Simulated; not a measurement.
The cost of calculations on C10H19N2Sc

C10H19N2Sc has 32 atoms, and is taken here as neutral and with spin multiplicity 1. A run at the CCSD(T)/def2-TZVPP level (702 basis functions) finished in 5.7 min, on one NVIDIA H100 GPU and 11 threads of an AMD EPYC 7R13 (Zen 3). Every run below took under ten minutes.

Neighbour distances include: Sc–N 2.00 to 2.01 Å, Sc–C 2.46 to 3.01 Å, C–N 1.43 to 1.44 Å, C–C 1.41 to 1.49 Å. Single points, run with an electronic-structure code. Each one ran with one NVIDIA H100 GPU and 11 threads of an AMD EPYC 7R13 (Zen 3).

Method     Basis                        Energy (hartree)  Correlation energy (hartree)  HOMO–LUMO gap (eV)  Dipole (D)  Wall time  Notes
BLYP-D4    def2-TZVPP (702 functions)   −1262.81020       –                             2.44                –           4.6 s
revPBE-D4  def2-TZVPP (702 functions)   −1262.81865       –                             2.60                –           4.3 s
B97M-V     def2-TZVPP (702 functions)   −1262.79389       –                             2.80                –           7.0 s
r²SCAN-D4  def2-TZVPP (702 functions)   −1262.66105       –                             2.89                0.78        6.5 s      also forces
BHLYP-D4   def2-TZVPP (702 functions)   −1262.67983       –                             6.49                –           3.7 s
HSE06-D4   def2-TZVPP (702 functions)   −1262.17134       –                             3.81                –           5.0 s
PBE0-D4    def2-TZVPP (702 functions)   −1262.21119       –                             4.58                –           4.7 s
B2PLYP     def2-TZVPP (702 functions)   −1262.36422       –                             –                   –           6.5 s      17 frozen orbitals
MP2        def2-QZVPP (1347 functions)  −1261.30619       −2.62187                      –                   –           22 s       17 frozen orbitals
RPA@PBE    def2-TZVPP (702 functions)   −1262.43336       −3.94445                      –                   –           8.5 s      17 frozen orbitals
CCSD(T)    def2-TZVPP (702 functions)   −1261.29257       −2.64407                      –                   –           5.7 min    17 frozen orbitals

No ratio to BLYP-D4/def2-TZVPP is drawn for the higher levels, because of different settings or a GPU on a shared host.

The CCSD(T)/def2-TZVPP run was launched with:
    dft run in.yaml --threads 11 --pin off --events-out ev --progress --plain --max-ram 110592MiB --backend cuda --devices 0, --max-vram 75GiB

Times are wall-clock times, each measured once on a shared host, where other jobs can slow it. The times of the program are those of a development build of December 2026. Unless noted, its times include a search for a lower state from other starts. Results belong to these settings; their convergence is not shown here.
